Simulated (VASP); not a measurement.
# What PBEsol and HSE06 cost for Be3SeS2

The system is an interface cell of composition Be3SeS2. A run at the HSE06 level (6 atoms, 4×4×2 k mesh) needed 7.2 min in VASP, with 1 MPI rank on an Intel Xeon. Every run below took under ten minutes.

Cell: 6 atoms, edges of 3.421, 3.421 and 8.618 Å, angles of 90°, 90° and 120°. Single points with forces and stress, computed with VASP 6.6.1. Settings: no spin polarisation. Each one ran with 1 MPI rank on an Intel Xeon.

| Method | Basis | k mesh | Gap (eV) | Largest force (eV/Å) | Wall time | Notes |
| --- | --- | --- | --- | --- | --- | --- |
| PBEsol | PAW (Be, S, Se), 520 eV | 6×6×3 | 2.10 | 0.016 | 19 s | also fields on a grid |
| r²SCAN | PAW (Be, S, Se), 580 eV | 4×4×2 | 2.69 | 0.064 | 51 s |  |
| HSE06 | PAW (Be, S, Se), 520 eV | 4×4×2 | 3.13 | 0.070 | 7.2 min |  |

No ratio to PBEsol is drawn for r²SCAN or HSE06, since the runs differ in settings. The times of r²SCAN and HSE06 include a first step with PBE, which took 13 s and 11 s.

Each step of the HSE06 run was launched with `mpirun -np 1 vasp_std > vasp.out`.

Each time is the wall time of a single run on a host shared with other jobs, which makes it rough. Gaps lie between the cell's highest filled and lowest empty level on the k mesh. Results belong to these settings; their convergence is not shown here.
